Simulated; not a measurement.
# What LDA and CCSD(T) cost for C7H18AgPS

C7H18AgPS (SMILES CC[P+](CC)(CC)[Ag-][S]C) has 28 atoms, and is taken here as neutral and with spin multiplicity 1. A run at the CCSD(T)/def2-TZVPP level (609 basis functions) needed 96 s, on one NVIDIA H100 GPU and 11 threads of an AMD EPYC 7R13 (Zen 3). Every run below took under five minutes.

Neighbour distances include: Ag–S 2.32 Å, Ag–P 2.35 Å, C–S 1.82 Å, C–P 1.83 Å. Single points, run with an electronic-structure code. Settings: core potential. Each one ran with one NVIDIA H100 GPU and 11 threads of an AMD EPYC 7R13 (Zen 3).

| Method | Basis | Energy (hartree) | Correlation energy (hartree) | HOMO–LUMO gap (eV) | Dipole (D) | Wall time | Notes |
| --- | --- | --- | --- | --- | --- | --- | --- |
| LDA | def2-TZVPP (609 functions) | −1158.79341 | – | 2.78 | – | 2.3 s |  |
| BLYP-D4 | def2-TZVPP (609 functions) | −1164.15896 | – | 2.83 | – | 2.5 s |  |
| B97M-V | def2-TZVPP (609 functions) | −1164.13586 | – | 3.10 | – | 3.5 s |  |
| r²SCAN-D4 | def2-TZVPP (609 functions) | −1164.15471 | – | 3.27 | 8.70 | 3.2 s | also forces |
| HSE06-D4 | def2-TZVPP (609 functions) | −1163.69207 | – | 3.86 | – | 3.2 s |  |
| PBE0-D4 | def2-TZVPP (609 functions) | −1163.72719 | – | 4.61 | – | 2.4 s |  |
| r²SCANh-D4 | def2-TZVPP (609 functions) | −1164.12565 | – | 3.91 | – | 2.7 s |  |
| B2PLYP | def2-TZVPP (609 functions) | −1163.70658 | – | – | – | 4.0 s | 17 frozen orbitals |
| MP2 | def2-QZVPP (1167 functions) | −1162.63286 | −2.48311 | – | – | 7.0 s | 17 frozen orbitals |
| RPA@PBE | def2-TZVPP (609 functions) | −1163.59676 | −3.60507 | – | – | 4.6 s | 17 frozen orbitals |
| CCSD(T) | def2-TZVPP (609 functions) | −1162.56079 | −2.44762 | – | – | 96 s | 17 frozen orbitals |

No ratio to LDA/def2-TZVPP is drawn for the higher levels, because of different settings or a GPU on a shared host.

The CCSD(T)/def2-TZVPP run was launched with `dft run in.yaml --threads 11 --pin off --events-out ev --progress --plain --max-ram 166912MiB --backend cuda --devices 0, --max-vram 75GiB`.

Times are wall-clock times, each measured once on a shared host, where other jobs can slow it. The program was a development build of December 2026, and later builds may differ in speed. Unless noted, its times include a search for a lower state from other starts. The results hold for the settings shown, and need not be converged.
